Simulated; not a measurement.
# What r²SCAN0 and PBE-QIDH cost for C4H14BN

C4H14BN has 20 atoms, and is taken here with a charge of +1 and with spin multiplicity 2. A run at the PBE-QIDH/def2-mTZVPP level (189 basis functions) took 91 s, on 4 threads of an Intel Xeon Platinum 8259CL (Cascade Lake). Every run below took under five minutes.

Neighbour distances include: C–N 1.47 Å, B–N 1.67 Å, B–C 1.62 Å, N–H 1.02 Å. Single point with forces, computed with an electronic-structure code. Settings: def2-mTZVPP (189 functions); unrestricted. PBE-QIDH (6 frozen orbitals) took 91 s on 4 threads of an Intel Xeon Platinum 8259CL (Cascade Lake). Result: energy −239.83426 hartree.

Another geometry was used too. Neighbour distances include: C–N 1.60 Å, B–N 1.61 Å, B–C 1.65 to 1.78 Å, N–H 0.93 to 0.95 Å. The geometry need not be a minimum. Single point with forces, run with an electronic-structure code. Settings: def2-SVPD (232 functions); unrestricted. r²SCAN0-D3(BJ)-ATM took 47 s on 4 threads of an Intel Xeon Platinum 8259CL (Cascade Lake). Result: energy −239.65835 hartree.

The PBE-QIDH/def2-mTZVPP run was launched with `dft run in.yaml --threads 4 --pin off --events-out ev --progress --plain --max-ram 11315MiB`.

Each time is the wall time of a single run on a host shared with other jobs, which makes it rough. The program was a development build of December 2026, and later builds may differ in speed. Unless noted, its times include a search for a lower state from other starts. The results hold for the settings shown, and need not be converged.
